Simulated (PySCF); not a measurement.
Timings for C6H11NSi: OPBE and PBE0

C6H11NSi (SMILES C#CCC(CC)=N[SiH3]) has 19 atoms, and is taken here as neutral and with spin multiplicity 1. An NMR calculation at the PBE0/pcSseg-1 level (198 basis functions) needed 27 s in PySCF, on 1 thread of an AMD EPYC 7B13 (Zen 3).

Neighbour distances include: Si–N 1.71 Å, C–N 1.25 Å, C–C 1.20 to 1.53 Å, Si–H 1.46 to 1.47 Å. NMR calculation, run with PySCF 2.14.0 (with in-house routines). Settings: pcSseg-1 (198 functions); density fitting. PBE0 took 27 s on 1 thread of an AMD EPYC 7B13 (Zen 3). Result: mean C shielding 113.5 ppm, mean H shielding 28.78 ppm, HOMO–LUMO gap 6.10 eV.

Another geometry was used too. Neighbour distances include: Si–N 1.69 Å, C–N 1.26 Å, C–C 1.20 to 1.53 Å, Si–H 1.45 Å. Single point, run with PySCF 2.14.0 (with in-house routines). Settings: def2-SVP (171 functions); density fitting; continuum solvent, acetonitrile. OPBE took 10 s on 1 thread of an AMD EPYC 7B13 (Zen 3). Result: energy −578.95009 hartree, HOMO–LUMO gap 3.24 eV, dipole 1.84 D.

Each time is the wall time of a single run on a host shared with other jobs, which makes it rough. The results hold for the settings shown, and need not be converged.
